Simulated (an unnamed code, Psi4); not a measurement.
# Timings for CH7FSi2: PBE0

CH7FSi2 has 11 atoms, and is taken here with a charge of −1 and with spin multiplicity 2. A run at the PBE0/def2-TZVPD level (226 basis functions) took 59 s in the unnamed code, on 1 thread of an AMD EPYC (Zen 3).

Neighbour distances: Si–F 1.62 Å, Si–C 1.87 to 1.89 Å, Si–H 1.49 Å, C–H 1.10 Å. Single point, run with the unnamed code. Settings: def2-TZVPD (226 functions); unrestricted; no search from other starts. PBE0 took 59 s on 1 thread of an AMD EPYC (Zen 3). Result: energy −720.85872 hartree.

Another geometry was used too. Neighbour distances: Si–F 1.65 Å, Si–C 1.87 to 1.90 Å, Si–H 1.49 Å, C–H 1.10 to 1.11 Å. Single point, computed with Psi4 1.11. Settings: def2-SVPD (147 functions); unrestricted; density fitting; B3LYP. Result: energy −720.92369 hartree.

The highest filled level lies above zero in at least one run, where the extra charge is then held only by the finite basis.

The PBE0/def2-TZVPD run was launched with `dft run input.yaml --threads 1 --pin off --max-ram 2610MiB --events-out events.jsonl --progress --plain --runs-dir runs`.

Each time is the wall time of a single run on a shared host, where other jobs can slow it. The unnamed code was a development build of December 2026, and later builds may differ in speed. Results belong to these settings; their convergence is not shown here.
